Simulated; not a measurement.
# What PBE and CCSD(T) cost for CH5FO2Si

CH5FO2Si (SMILES OC[SiH](O)F) has 10 atoms, and is taken here as neutral and with spin multiplicity 1. A run at the CCSD(T)/def2-TZVPP level (236 basis functions) took 2.6 min, on 4 threads of an Arm Neoverse V1. Every run below took under five minutes.

Neighbour distances include: Si–F 1.60 Å, Si–O 1.63 Å, Si–C 1.87 Å, C–O 1.43 Å. Single points, run with an electronic-structure code. Hardware for each run: 4 threads of an Arm Neoverse V1.

| Method | Basis | Energy (hartree) | Correlation energy (hartree) | HOMO–LUMO gap (eV) | Dipole (D) | Wall time | Notes |
| --- | --- | --- | --- | --- | --- | --- | --- |
| PBE-D4 | def2-TZVPP (236 functions) | −580.69569 | – | 5.57 | 1.31 | 2.3 s | also forces |
| r²SCAN-D4 | def2-TZVPP (236 functions) | −580.98883 | – | 6.41 | 1.32 | 4.7 s | also forces |
| PBE0-D4 | def2-TZVPP (236 functions) | −580.72927 | – | 8.05 | – | 2.7 s |  |
| ωB97M-V | def2-TZVPP (236 functions) | −581.04259 | – | 12.00 | 1.32 | 11 s | also forces |
| ωB97X-V | def2-TZVPP (236 functions) | −581.00936 | – | 12.50 | – | 7.0 s |  |
| B2PLYP | def2-TZVPP (236 functions) | −580.84838 | – | – | – | 4.8 s | 9 frozen orbitals |
| MP2 | def2-QZVPP (448 functions) | −580.26710 | −1.10809 | – | – | 20 s | 9 frozen orbitals |
| CCSD(T) | def2-TZVPP (236 functions) | −580.21890 | −1.08339 | – | – | 2.6 min | 9 frozen orbitals |

With matching settings and hardware, r²SCAN-D4/def2-TZVPP took about 2.0 times as long as PBE-D4/def2-TZVPP, and ωB97M-V/def2-TZVPP about 4.5 times. No ratio to PBE-D4/def2-TZVPP is drawn for the other higher levels, since the runs differ in settings.

The CCSD(T)/def2-TZVPP run was launched with `dft run in.yaml --threads 4 --pin off --events-out ev --progress --plain --max-ram 10444MiB`.

Times are wall-clock times, each measured once on a host shared with other jobs, which makes it rough. The times of the program are those of a development build of December 2026. Unless noted, its times include a search for a lower state from other starts. The results hold for the settings shown, and need not be converged.
